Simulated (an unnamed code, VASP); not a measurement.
# Timings for CaTl2O4: PBEsol and r²SCAN

The system is a crystal of composition CaTl2O4. A relaxation of cell and atoms at the r²SCAN+rVV10 level (7 atoms, 6×6×4 k mesh) needed 46 s in the unnamed code, on 4 threads of an Arm Neoverse V1.

Starting cell: 7 atoms, space group P-42m, edges of 4.928, 4.928 and 5.578 Å, angles of 90°, 19.35 Å³ per atom. Relaxation of cell and atoms, computed with the unnamed code. Settings: plane waves to 500 eV with PAW; a 6×6×4 k mesh; no spin polarisation. r²SCAN+rVV10 took 46 s on 4 threads of an Arm Neoverse V1. Result: relaxed volume 19.20 Å³/atom, gap 0.98 eV.

The cell is the same as at the start above. Single point with forces and stress, run with VASP 6.6.1. Settings: plane waves to 600 eV with PAW (Ca_sv, O, Tl_d); a 4×4×4 k mesh; no spin polarisation; PBEsol with 1 MPI rank on an AMD EPYC (Zen 3). Result: gap 0.70 eV, pressure 0.2 GPa, largest force 0.023 eV/Å.

The r²SCAN+rVV10 run was launched with `dft run input.yaml --threads 4 --pin off --max-ram 4608MiB --backend cpu --events-out ev --progress --plain --runs-dir out`.

Each time is the wall time of a single run on a host shared with other jobs, which makes it rough. The unnamed code was a development build of December 2026, and later builds may differ in speed. Gaps are read on the k mesh, which can miss the band edges. Results belong to these settings; their convergence is not shown here.
